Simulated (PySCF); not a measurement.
# The cost of calculations on C6H6F2

C6H6F2 (SMILES C=C(F)C=CC=CF) has 14 atoms, and is taken here as neutral and with spin multiplicity 1. An NMR calculation at the B3LYP/pcSseg-1 level (166 basis functions) finished in 32 s in PySCF, on 1 thread of an Arm Neoverse N1. Every run below took under a minute.

Neighbour distances: C–F 1.33 to 1.34 Å, C–C 1.34 to 1.45 Å, C–H 1.09 Å. NMR calculations, computed with PySCF 2.14.0 (with in-house routines). Settings: pcSseg-1 (166 functions); density fitting. Each one ran with 1 thread of an Arm Neoverse N1.

| Method | Mean C shielding (ppm) | Mean H shielding (ppm) | HOMO–LUMO gap (eV) | Wall time | Notes |
| --- | --- | --- | --- | --- | --- |
| B3LYP | 44.6 | 25.68 | 4.40 | 32 s |  |
| PBE0 | 50.5 | 25.47 | 4.77 | 37 s | also field gradients and a triplet excitation |

No cost ratio is given, since the runs differ in settings.

Each time is the wall time of a single run on a shared host, where other jobs can slow it. The results hold for the settings shown, and need not be converged.
